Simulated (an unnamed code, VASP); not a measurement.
# What PBE and HSE06 cost for InAl3N4

The system is a crystal of composition InAl3N4. A run at the HSE06 level (8 atoms, 4×4×2 k mesh) needed 27 s in the unnamed code, on 4 threads of an AMD EPYC 7R43 (Zen 3).

Cell: 8 atoms, space group P-4m2, edges of 3.193, 3.193 and 9.079 Å, angles of 90°, 11.57 Å³ per atom. Single points with forces, stress and bands on a path, computed with the unnamed code. Settings: no spin polarisation. Each run used 4 threads of an AMD EPYC 7R43 (Zen 3).

| Method | Basis | k mesh | Gap (eV) | Pressure (GPa) | Largest force (eV/Å) | Wall time | Notes |
| --- | --- | --- | --- | --- | --- | --- | --- |
| PBE | PAW, 420 eV | 8×8×4 | 2.07 | 4.4 | 0.063 | 5.0 s |  |
| r²SCAN | PAW, 500 eV | 8×8×4 | 2.51 | 0.0 | 0.002 | 6.5 s |  |
| HSE06 | PAW, 420 eV | 4×4×2 | 3.27 | −0.9 | 0.154 | 27 s |  |
| PBE0 | PAW, 420 eV | 4×4×2 | 3.99 | −1.0 | 0.159 | 30 s | also fields on a grid |

No ratio to PBE is drawn for r²SCAN, HSE06 or PBE0, since the runs differ in settings.

Starting cell: 8 atoms, space group P-4m2, edges of 3.221, 3.221 and 9.138 Å, angles of 90°, 11.85 Å³ per atom. Relaxation of cell and atoms, computed with VASP 6.6.1. Settings: plane waves to 660 eV with PAW (Al, In_d, N); an 8×8×4 k mesh; no spin polarisation. r²SCAN result: relaxed volume 11.56 Å³/atom, gap 2.54 eV.

The HSE06 run was launched with `dft run input.yaml --threads 4 --pin off --max-ram 6451MiB --backend cpu --events-out ev --progress --plain --runs-dir out`.

Times are wall-clock times, each measured once on a shared host, where other jobs can slow it. The unnamed code was a development build of December 2026, and later builds may differ in speed. Gaps are read on the k mesh, which can miss the band edges. Results belong to these settings; their convergence is not shown here.
